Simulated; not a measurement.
# The cost of calculations on CH2BNOS

CH2BNOS has 7 atoms, and is taken here as neutral and with spin multiplicity 3, which need not be its ground state. A run at the LC-ωPBE/pcseg-2 level (182 basis functions) took 14 s, on 2 threads of an Arm Neoverse V1. Every run below took under a minute.

Neighbour distances include: B–S 1.77 Å, C–O 1.39 Å, B–O 1.43 Å, C–N 1.28 Å. Single point, computed with an electronic-structure code. Settings: cc-pVDZ (84 functions); unrestricted; scalar-relativistic. r²SCAN50-D3(BJ)-ATM took 9.0 s on 2 threads of an Arm Neoverse V1. Result: energy −593.09618 hartree.

Another geometry was used too. Neighbour distances include: B–S 1.78 Å, C–O 1.52 Å, B–O 1.49 Å, C–N 1.31 Å. The geometry need not be a minimum. Single point with forces, computed with an electronic-structure code. Settings: pcseg-2 (182 functions); unrestricted. LC-ωPBE took 14 s on 2 threads of an Arm Neoverse V1. Result: energy −592.02704 hartree, dipole 0.62 D.

The LC-ωPBE/pcseg-2 run was launched with `dft run in.yaml --threads 2 --pin off --events-out ev --progress --plain --max-ram 4352MiB`.

Times are wall-clock times, each measured once on a host shared with other jobs, which makes it rough. The times of the program are those of a development build of December 2026. Unless noted, its times include a search for a lower state from other starts. The results hold for the settings shown, and need not be converged.
